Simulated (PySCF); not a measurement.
# What BHandHLYP and PBE0 cost for C4H6NO2

C4H6NO2 (SMILES C=C([O-])NC(C)=O) has 13 atoms, and is taken here with a charge of −1 and with spin multiplicity 1. An NMR calculation at the PBE0/pcSseg-1 level (149 basis functions) needed 15 s in PySCF, on 1 thread of an AMD EPYC 9R14 (Zen 4). Every run below took under a minute.

Neighbour distances include: C–O 1.22 to 1.25 Å, C–N 1.33 to 1.49 Å, C–C 1.35 to 1.54 Å, N–H 1.01 Å. NMR calculations, computed with PySCF 2.14.0 (with in-house routines). Settings: density fitting. Each one ran with 1 thread of an AMD EPYC 9R14 (Zen 4).

| Method | Basis | Mean C shielding (ppm) | Mean H shielding (ppm) | HOMO–LUMO gap (eV) | Wall time | Notes |
| --- | --- | --- | --- | --- | --- | --- |
| BHandHLYP | pcSseg-1 (149 functions) | 84.9 | 29.56 | 6.36 | 8.8 s |  |
| LC-ωPBE | def2-SVP (128 functions) | 103.6 | 29.83 | 9.66 | 17 s |  |
| PBE0 | pcSseg-1 (149 functions) | 88.5 | 29.36 | 4.79 | 15 s | also field gradients, a triplet excitation and fields on a grid |

No ratio to BHandHLYP/pcSseg-1 is drawn for LC-ωPBE/def2-SVP or PBE0/pcSseg-1, since the runs differ in settings.

Each time is the wall time of a single run on a host shared with other jobs, which makes it rough. The results hold for the settings shown, and need not be converged.
